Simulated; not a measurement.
# Ga16HO24 at 3 levels of theory: results, times and hardware

The system is a supercell of composition Ga16HO24 with a charge of −1 per cell. A run at the HSE06 level (41 atoms, 1×1×1 shifted k mesh) needed 85 s, on 8 threads of an Arm Neoverse N1, building on an earlier run. Every run below took under five minutes.

Cell: 41 atoms, edges of 5.399, 10.798 and 10.798 Å, angles of 55.9°, 9.82 Å³ per atom. Single points with forces, computed with an electronic-structure code. Settings: a 1×1×1 shifted k mesh; no spin polarisation. Each one ran with 8 threads of an Arm Neoverse N1.

| Method | Basis | Gap (eV) | Largest force (eV/Å) | Wall time | Notes |
| --- | --- | --- | --- | --- | --- |
| PBE | PAW (an earlier set), 550 eV | 2.44 | 0.020 | 10 s |  |
| r²SCAN | PAW (an earlier set), 500 eV | 2.56 | 0.427 | 13 s |  |
| HSE06 | PAW (an earlier set), 420 eV | 3.01 | 0.558 | 85 s | started from an earlier run; also populations and analysis of states |

No ratio to PBE is drawn for r²SCAN or HSE06, since the runs differ in settings. At one k point in this cell, the results of HSE06 may be off.

The HSE06 run was launched with `dft run input.yaml --threads 8 --pin off --max-ram 18841MiB --backend cpu --events-out ev --progress --plain --runs-dir out`.

Each time is the wall time of a single run on a shared host, where other jobs can slow it. The program was a development build of December 2026, and later builds may differ in speed. Gaps lie between the cell's highest filled and lowest empty level on the k mesh. The 1×1×1 mesh is coarse, and a denser one would cost more. Results belong to these settings; their convergence is not shown here.
